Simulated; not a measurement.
# How long does r²SCAN take for SrAl2O5?

The system is a crystal of composition SrAl2O5. A run at the r²SCAN level (16 atoms, 6×2×4 k mesh) finished in 24 s, on 1 thread of an Intel Xeon 6975P-C (Granite Rapids). Every run below took under five minutes.

Cell: 16 atoms, space group Pmmn, edges of 3.513, 10.658 and 5.903 Å, angles of 90°, 13.81 Å³ per atom. Single points, run with an electronic-structure code. Settings: a 6×2×4 k mesh; no spin polarisation. Hardware for each run: 1 thread of an Intel Xeon 6975P-C (Granite Rapids).
- PBE (plane waves to 420 eV with PAW; started from an earlier run; also bands on a path): 59 s; gap 3.57 eV
- r²SCAN (plane waves to 500 eV with PAW; also forces and stress): 24 s; gap 4.11 eV, pressure −3.7 GPa, largest force 0.275 eV/Å

No cost ratio is given, since the runs differ in settings.

The r²SCAN run was launched with `dft run input.yaml --threads 1 --pin off --max-ram 2560MiB --backend cpu --events-out ev --progress --plain --runs-dir out`.

Each time is the wall time of a single run on a shared host, where other jobs can slow it. The program was a development build of December 2026, and later builds may differ in speed. Gaps are read on the k mesh, which can miss the band edges. Results belong to these settings; their convergence is not shown here.
